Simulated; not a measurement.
# How long does r²SCAN take for InSi2H3Cl?

InSi2H3Cl (SMILES [SiH]1[SiH2][Cl]->[In]1) has 7 atoms, and is taken here as neutral and with spin multiplicity 2. A run at the r²SCAN-D4/def2-SVP level (95 basis functions) took 1.9 s, on 2 threads of an Intel Xeon 6975P-C (Granite Rapids).

Neighbour distances include: In–Cl 2.69 Å, In–Si 2.86 Å, Si–Cl 2.27 Å, Si–Si 2.28 Å. Single points, run with an electronic-structure code. Settings: unrestricted. Each run used 2 threads of an Intel Xeon 6975P-C (Granite Rapids).

| Method | Basis | Energy (hartree) | Wall time | Notes |
| --- | --- | --- | --- | --- |
| r²SCAN-D4 | def2-SVP (95 functions) | −1230.80274 | 1.9 s | no search from other starts; core potential |
| HF | STO-3G (57 functions) | −6710.38980 | 2.3 s |  |

No cost ratio is given, since the runs differ in settings.

The r²SCAN-D4/def2-SVP run was launched with `dft run input.yaml --threads 2 --pin off --max-ram 4350MiB --events-out events.jsonl --progress --plain --runs-dir runs`.

Each time is the wall time of a single run on a shared host, where other jobs can slow it. The program was a development build of December 2026, and later builds may differ in speed. Unless noted, its times include a search for a lower state from other starts. The results hold for the settings shown, and need not be converged.
